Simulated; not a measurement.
The cost of calculations on CH5AlO3

CH5AlO3 has 10 atoms, and is taken here as neutral and with spin multiplicity 1. A run at the CCSD(T)/def2-SVP level (99 basis functions) took 7.2 s, on 2 threads of an Arm Neoverse V2.

Neighbour distances include: Al–O 1.72 to 2.00 Å, Al–C 2.39 Å, C–O 1.35 to 1.49 Å, Al–H 1.58 Å. Single points, computed with an electronic-structure code. Hardware for each run: 2 threads of an Arm Neoverse V2.

Method   Basis                       Energy (hartree)  Correlation energy (hartree)  Wall time  Notes
MP2      def2-TZVPP (236 functions)  −508.49669        −0.96998                      4.2 s      9 frozen orbitals
CCSD(T)  def2-SVP (99 functions)     −507.92306        −0.81267                      7.2 s      9 frozen orbitals

No ratio is drawn from the two times, since the runs differ in settings.

The CCSD(T)/def2-SVP run was launched with:
    dft run input.yaml --threads 2 --pin off --max-ram 5220MiB --events-out events.jsonl --progress --plain --runs-dir runs

Each time is the wall time of a single run on a shared host, where other jobs can slow it. The program was a development build of December 2026, and later builds may differ in speed. Unless noted, its times include a search for a lower state from other starts. Results belong to these settings; their convergence is not shown here.
